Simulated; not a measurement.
# GePNF2 at 4 levels of theory: results, times and hardware

GePNF2 (SMILES FP(F)[N+]#[Ge-]) has 5 atoms, and is taken here as neutral and with spin multiplicity 1. A run at the CCSD(T)/def2-SVP level (92 basis functions) needed 6.0 s, on 1 thread of an Intel Xeon 6975P-C (Granite Rapids). Every run below took under ten seconds.

Neighbour distances: Ge–N 1.67 Å, P–F 1.62 Å, P–N 1.66 Å. Single points, computed with an electronic-structure code. Hardware for each run: 1 thread of an Intel Xeon 6975P-C (Granite Rapids).
- PBE0 (def2-TZVPD, 214 functions; also forces): 8.1 s; energy −2672.35823 hartree, HOMO–LUMO gap 4.89 eV, dipole 4.44 D
- MP2 (def2-TZVPP, 183 functions; 17 frozen orbitals): 4.8 s; energy −2670.69807 hartree, correlation energy −1.06552 hartree
- CCSD(T) (def2-SVP, 92 functions; 17 frozen orbitals): 6.0 s; energy −2669.78957 hartree, correlation energy −0.88237 hartree

No ratio to PBE0/def2-TZVPD is drawn for MP2/def2-TZVPP or CCSD(T)/def2-SVP, since the runs differ in settings.

Another geometry was used too. Neighbour distances: Ge–N 1.65 Å, P–F 1.63 Å, P–N 1.65 Å. Single point, computed with an electronic-structure code. Settings: def2-SVP (92 functions); no search from other starts. r²SCAN-D4 took 1.4 s on 1 thread of an Intel Xeon 6975P-C (Granite Rapids). Result: energy −2672.14229 hartree, HOMO–LUMO gap 3.62 eV.

The CCSD(T)/def2-SVP run was launched with `dft run input.yaml --threads 1 --pin off --max-ram 2610MiB --events-out events.jsonl --progress --plain --runs-dir runs`.

Each time is the wall time of a single run on a host shared with other jobs, which makes it rough. The times of the program are those of a development build of December 2026. Unless noted, its times include a search for a lower state from other starts. The results hold for the settings shown, and need not be converged.
